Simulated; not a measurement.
# What r²SCAN and CCSD(T) cost for C5H5F3O

C5H5F3O (SMILES C=C(O)CC(F)=C(F)F) has 14 atoms, and is taken here as neutral and with spin multiplicity 1. A run at the CCSD(T)/def2-SVP level (151 basis functions) took 3.4 min, on 2 threads of an Intel Xeon at 2.5 GHz (Skylake/Cascade Lake). Every run below took under five minutes.

Neighbour distances include: C–F 1.32 to 1.34 Å, C–O 1.36 Å, C–C 1.34 to 1.51 Å, O–H 0.97 Å. Single points, run with an electronic-structure code. Each run used 2 threads of an Intel Xeon at 2.5 GHz (Skylake/Cascade Lake).

| Method | Basis | Energy (hartree) | Correlation energy (hartree) | Wall time | Notes |
| --- | --- | --- | --- | --- | --- |
| MP2 | def2-TZVPP (349 functions) | −567.37240 | −1.77296 | 53 s | 9 frozen orbitals |
| CCSD(T) | def2-SVP (151 functions) | −566.39460 | −1.47915 | 3.4 min | 9 frozen orbitals |

No cost ratio is given, since the runs differ in settings.

Another geometry was used too. Neighbour distances include: C–F 1.33 to 1.35 Å, C–O 1.36 Å, C–C 1.32 to 1.51 Å, O–H 0.96 Å. Single point, computed with an electronic-structure code. Settings: def2-SVP (151 functions); no search from other starts. r²SCAN-D4 took 9.0 s on 2 threads of an Intel Xeon at 2.5 GHz (Skylake/Cascade Lake). Result: energy −567.52270 hartree, HOMO–LUMO gap 5.51 eV.

The CCSD(T)/def2-SVP run was launched with `dft run input.yaml --threads 2 --pin off --max-ram 5220MiB --events-out events.jsonl --progress --plain --runs-dir runs`.

Times are wall-clock times, each measured once on a host shared with other jobs, which makes it rough. The times of the program are those of a development build of December 2026. Unless noted, its times include a search for a lower state from other starts. Results belong to these settings; their convergence is not shown here.
